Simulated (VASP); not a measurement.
# How long does r²SCAN take for Sn3C2?

The system is a crystal of composition Sn3C2. A run at the r²SCAN level (5 atoms, 12×12×4 k mesh) needed 8.9 min in VASP, with 1 MPI rank on an AMD EPYC (Zen 5). Every run below took under ten minutes.

Cell: 5 atoms, space group P-6m2, edges of 2.888, 2.888 and 14.645 Å, angles of 90°, 90° and 120°, 21.16 Å³ per atom. Single points with forces and stress, run with VASP 6.6.1. Settings: a 12×12×4 k mesh; no spin polarisation.

| Method | Basis | Gap (eV) | Pressure (GPa) | Largest force (eV/Å) | Wall time | Hardware | Notes |
| --- | --- | --- | --- | --- | --- | --- | --- |
| PBE | PAW (C, Sn_d), 600 eV | none | 0.0 | 0.004 | 3.1 min | 1 MPI rank, Intel Xeon |  |
| r²SCAN | PAW (C, Sn_d), 660 eV | none | −1.9 | 0.055 | 8.9 min | 1 MPI rank, AMD EPYC (Zen 5) | also fields on a grid |

No ratio is drawn from the two times, since the runs differ in hardware and settings. The time of r²SCAN includes a first step with PBE, which took 2.6 min.

Each step of the r²SCAN run was launched with `mpirun -np 1 vasp_std > vasp.out`.

Times are wall-clock times, each measured once on a shared host, where other jobs can slow it. The results hold for the settings shown, and need not be converged.
